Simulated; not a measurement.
# H2SeO4 at 2 levels of theory: results, times and hardware

The system is a periodic cell of composition H2SeO4. A run at the r²SCAN level (28 atoms, 3×5×3 k mesh) finished in 4.0 min, on 1 thread of an Arm Neoverse V1.

Cell: 28 atoms, space group P2_1, edges of 8.462, 4.746 and 9.254 Å, angles of 90°, 90.5° and 90°, 13.27 Å³ per atom. Single points with forces, stress, populations and field gradients, computed with an electronic-structure code. Settings: a 3×5×3 k mesh; no spin polarisation. Each one ran with 1 thread of an Arm Neoverse V1.
- PBE (plane waves to 420 eV with PAW): 1.9 min; gap 3.42 eV, pressure −1.0 GPa, largest force 0.359 eV/Å
- r²SCAN (plane waves to 500 eV with PAW; also fields on a grid): 4.0 min; gap 4.02 eV, pressure −5.5 GPa, largest force 1.123 eV/Å

No ratio is drawn from the two times, since the runs differ in settings.

The r²SCAN run was launched with `dft run input.yaml --threads 1 --pin off --max-ram 2560MiB --backend cpu --events-out ev --progress --plain --runs-dir out`.

Each time is the wall time of a single run on a host shared with other jobs, which makes it rough. The program was a development build of December 2026, and later builds may differ in speed. Gaps are read on the k mesh, which can miss the band edges. The results hold for the settings shown, and need not be converged.
